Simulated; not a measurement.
# Timings for TiMoRe2: PBE and r²SCAN

The system is a crystal of composition TiMoRe2. A relaxation of cell and atoms at the r²SCAN level (4 atoms, 14×14×14 k mesh) took 1.7 min, on 1 thread of an Arm Neoverse V2. Every run below took under five minutes.

Starting cell: 4 atoms, space group Fm-3m, edges of 4.407 Å, angles of 60°, 15.13 Å³ per atom. Relaxations of cell and atoms, computed with an electronic-structure code. Settings: a 14×14×14 k mesh; no spin polarisation. Each one ran with 1 thread of an Arm Neoverse V2.
- PBE (plane waves to 420 eV with PAW): 37 s; relaxed volume 15.25 Å³/atom, no gap
- r²SCAN (plane waves to 500 eV with PAW): 1.7 min; relaxed volume 15.06 Å³/atom, no gap

No cost ratio is given, since the runs differ in settings.

The r²SCAN run was launched with `dft run input.yaml --threads 1 --pin off --max-ram 2560MiB --backend cpu --events-out ev --progress --plain --runs-dir out`.

Times are wall-clock times, each measured once on a host shared with other jobs, which makes it rough. The program was a development build of December 2026, and later builds may differ in speed. The results hold for the settings shown, and need not be converged.
